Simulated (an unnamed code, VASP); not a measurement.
# What PBE and G₀W₀@PBE cost for BAs

The system is a crystal of composition BAs. A run at the G₀W₀@PBE level (4 atoms, 6×6×4 k mesh) took 28 s in the unnamed code, on one NVIDIA H100 GPU and 2 threads of an AMD EPYC 7R13 (Zen 3).

Cell: 4 atoms, space group P6_3mc, edges of 3.365, 3.365 and 5.575 Å, angles of 90°, 90° and 120°, 13.67 Å³ per atom. Single points, run with the unnamed code. Settings: no spin polarisation.

| Method | Basis | k mesh | Gap (eV) | Pressure (GPa) | Largest force (eV/Å) | Wall time | Hardware | Notes |
| --- | --- | --- | --- | --- | --- | --- | --- | --- |
| PBE | PAW, 420 eV | 12×12×6 | 1.14 | 2.1 | 0.001 | 4.4 s | 2 threads, Arm Neoverse V2 | also forces, stress and bands on a path |
| r²SCAN | PAW, 500 eV | 9×9×4 | 1.37 | 0.0 | 0.001 | 4.7 s | 2 threads, Arm Neoverse V2 | also forces and stress |
| HSE06 | PAW, 420 eV | 6×6×4 | 1.78 | −1.1 | 0.021 | 47 s | 4 threads, Intel Xeon 6975P-C (Granite Rapids) | also forces, stress and bands on a path |
| PBE0 | PAW, 420 eV | 6×6×4 | 2.47 | −1.2 | 0.018 | 58 s | 2 threads, AMD EPYC 9R14 (Zen 4) | also forces, stress and bands on a path |
| G₀W₀@HSE06 | PAW, 420 eV | 6×6×4 | 2.02 | – | – | 58 s | 1 × NVIDIA H100 + 2 threads, AMD EPYC 7R13 (Zen 3) | 299 empty bands; screening to 180 eV; contour deformation |
| G₀W₀@PBE | PAW, 420 eV | 6×6×4 | 1.75 | – | – | 28 s | 1 × NVIDIA H100 + 2 threads, AMD EPYC 7R13 (Zen 3) | 299 empty bands; screening to 180 eV; contour deformation |
| G₀W₀@PBE0 | PAW, 420 eV | 6×6×4 | 2.16 | – | – | 40 s | 1 × NVIDIA H100 + 2 threads, AMD EPYC 7R13 (Zen 3) | 299 empty bands; screening to 180 eV; contour deformation |

No ratio to PBE is drawn for the higher levels, since the runs differ in hardware or settings. The 2.02 eV of G₀W₀@HSE06 is a quasiparticle gap; its starting point has 1.78 eV.

Starting cell: 4 atoms, space group P6_3mc, edges of 3.391, 3.391 and 5.610 Å, angles of 90°, 90° and 120°, 13.96 Å³ per atom. Relaxations of cell and atoms, run with VASP 6.6.1. Settings: plane waves to 600 eV with PAW (As, B); no spin polarisation.

| Method | k mesh | Relaxed volume (Å³/atom) | Gap (eV) | Hardware |
| --- | --- | --- | --- | --- |
| PBE | 9×9×6 | 13.95 | 1.18 | 1 MPI rank, Intel Xeon 6975P-C (Granite Rapids) |
| r²SCAN | 9×9×5 | 13.69 | 1.37 | 1 MPI rank, AMD EPYC 9R45 (Zen 5) |

Starting cell: 4 atoms, space group P6_3mc, edges of 3.365, 3.365 and 5.575 Å, angles of 90°, 90° and 120°, 13.67 Å³ per atom. Relaxation of cell and atoms, run with the unnamed code. Settings: plane waves to 420 eV with PAW; a 6×6×4 k mesh; no spin polarisation. HSE06 took 1.9 min on 2 threads of an Intel Xeon Platinum 8375C (Ice Lake). Result: relaxed volume 13.57 Å³/atom, gap 1.77 eV.

The HSE06 (relaxation) run was launched with `dft run input.yaml --threads 2 --pin off --max-ram 2211MiB --backend cpu --events-out ev --progress --plain --runs-dir out`.

Each time is the wall time of a single run on a host shared with other jobs, which makes it rough. Other jobs may have used the GPU too. The unnamed code was a development build of December 2026, and later builds may differ in speed. Gaps are read on the k mesh, which can miss the band edges. Results belong to these settings; their convergence is not shown here.
